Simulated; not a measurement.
# Timings for C5H10AlF: HF and r²SCAN

C5H10AlF (SMILES CCCC=[CH][AlH][F]) has 17 atoms, and is taken here as neutral and with spin multiplicity 1. A run at the r²SCAN-D4/def2-SVP level (152 basis functions) finished in 2.1 s, on 4 threads of an Arm Neoverse V1.

Neighbour distances include: Al–F 1.65 Å, Al–C 1.97 Å, C–C 1.34 to 1.53 Å, Al–H 1.53 Å. Single points, computed with an electronic-structure code. Hardware for each run: 4 threads of an Arm Neoverse V1.
- r²SCAN-D4 (def2-SVP, 152 functions; no search from other starts): 2.1 s; energy −538.38336 hartree
- HF (STO-3G, 49 functions): 0.20 s; energy −529.93115 hartree

No cost ratio is given, since the runs differ in settings.

The r²SCAN-D4/def2-SVP run was launched with `dft run input.yaml --threads 4 --pin off --max-ram 7830MiB --events-out events.jsonl --progress --plain --runs-dir runs`.

Times are wall-clock times, each measured once on a shared host, where other jobs can slow it. The program was a development build of December 2026, and later builds may differ in speed. Unless noted, its times include a search for a lower state from other starts. The results hold for the settings shown, and need not be converged.
